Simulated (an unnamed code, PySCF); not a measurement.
# What r²SCAN cost for C5H12P

C5H12P (SMILES CC[P+]1(C)CC1) has 18 atoms, and is taken here with a charge of +1 and with spin multiplicity 1.

Neighbour distances: C–P 1.80 to 1.83 Å, C–C 1.53 to 1.54 Å, C–H 1.08 to 1.09 Å. Single points, run with the unnamed code. Hardware for each run: 4 threads of an Arm Neoverse V2.
- r²SCAN-D4 (def2-SVP, 148 functions; no search from other starts): 1.6 s; energy −538.44740 hartree
- HF (STO-3G, 46 functions): 0.14 s; energy −530.77448 hartree

No cost ratio is given, since the runs differ in settings.

Neighbour distances: C–P 1.80 to 1.83 Å, C–C 1.53 to 1.54 Å, C–H 1.08 to 1.09 Å. TDDFT calculation with polarisability and fields on a grid, run with PySCF 2.14.0 (with in-house routines). Settings: def2-SVPD (220 functions); density fitting; PBE0 (6 singlets and 2 triplets). Result: lowest singlet excitation 8.11 eV, HOMO–LUMO gap 9.02 eV.

The r²SCAN-D4/def2-SVP run was launched with `dft run input.yaml --threads 4 --pin off --max-ram 7830MiB --events-out events.jsonl --progress --plain --runs-dir runs`.

Times are wall-clock times, each measured once on a shared host, where other jobs can slow it. The unnamed code was a development build of December 2026, and later builds may differ in speed. Unless noted, its times include a search for a lower state from other starts. Results belong to these settings; their convergence is not shown here.
